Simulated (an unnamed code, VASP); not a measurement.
# B32N31 at 5 levels of theory: results, times and hardware

The system is a supercell of composition B32N31 with a charge of +1 per cell. A run at the HSE06 level (63 atoms, 1×1×1 shifted k mesh) took 25 s in the unnamed code, on one NVIDIA H100 GPU and 2 threads of an AMD EPYC 7R13 (Zen 3).

Cell: 63 atoms, edges of 7.212 Å, angles of 90°, 5.95 Å³ per atom. Single points with forces, populations and analysis of states, run with the unnamed code. Settings: a 1×1×1 shifted k mesh; no spin polarisation; symmetry off. Each run used one NVIDIA H100 GPU and 2 threads of an AMD EPYC 7R13 (Zen 3).

| Method | Basis | Gap (eV) | Largest force (eV/Å) | Wall time |
| --- | --- | --- | --- | --- |
| LDA | PAW, 420 eV | 4.10 | 0.213 | 6.1 s |
| PBE | PAW, 420 eV | 4.16 | 0.039 | 9.4 s |
| r²SCAN | PAW, 500 eV | 4.57 | 0.094 | 8.6 s |
| HSE06 | PAW, 420 eV | 5.25 | 0.131 | 25 s |

No ratio to PBE is drawn for r²SCAN or HSE06, because of different settings or a GPU on a shared host. From PBE to HSE06 the gap goes from 4.16 to 5.25 eV.

The cell is the same as above. Single points with forces and stress, computed with VASP 6.6.1. Settings: no spin polarisation. Each one ran with 1 MPI rank on an AMD EPYC (Zen 5).

| Method | Basis | k mesh | Largest force (eV/Å) | Notes |
| --- | --- | --- | --- | --- |
| PBEsol | PAW (B, N), 520 eV | 1×1×1 | 0.303 |  |
| r²SCAN | PAW (B, N), 580 eV | 1×1×1 shifted | 0.062 | symmetry off |
| HSE06 | PAW (B, N), 520 eV | 1×1×1 | 0.391 | PRECFOCK = Fast |

The HSE06 (unnamed code) run was launched with `dft run in.yaml --threads 2 --pin off --max-ram 20900MiB --runs-dir r --events-out ev --progress --plain --backend cuda --devices 0, --max-vram 18GiB`.

Each time is the wall time of a single run on a shared host, where other jobs can slow it. Other jobs may have used the GPU too. The times of the unnamed code are those of a development build of December 2026. Gaps lie between the cell's highest filled and lowest empty level on the k mesh. The 1×1×1 mesh is coarse, and a denser one would cost more. The results hold for the settings shown, and need not be converged.
